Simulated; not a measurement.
# BSi2H6F at 2 levels of theory: results, times and hardware

BSi2H6F has 10 atoms, and is taken here as neutral and with spin multiplicity 1. A run at the r²SCAN-D4/def2-SVP level (94 basis functions) finished in 3.6 s, on 1 thread of an Arm Neoverse V2.

Neighbour distances include: Si–Si 2.28 Å, Si–F 1.70 Å, B–F 1.60 Å, Si–H 1.47 to 1.50 Å. Single points, run with an electronic-structure code. Each one ran with 1 thread of an Arm Neoverse V2.

| Method | Basis | Energy (hartree) | Wall time | Notes |
| --- | --- | --- | --- | --- |
| r²SCAN-D4 | def2-SVP (94 functions) | −706.80709 | 3.6 s | no search from other starts |
| HF | STO-3G (34 functions) | −697.06351 | 0.20 s |  |

No ratio is drawn from the two times, since the runs differ in settings.

The r²SCAN-D4/def2-SVP run was launched with `dft run input.yaml --threads 1 --pin off --max-ram 2610MiB --events-out events.jsonl --progress --plain --runs-dir runs`.

Each time is the wall time of a single run on a shared host, where other jobs can slow it. The program was a development build of December 2026, and later builds may differ in speed. Unless noted, its times include a search for a lower state from other starts. Results belong to these settings; their convergence is not shown here.
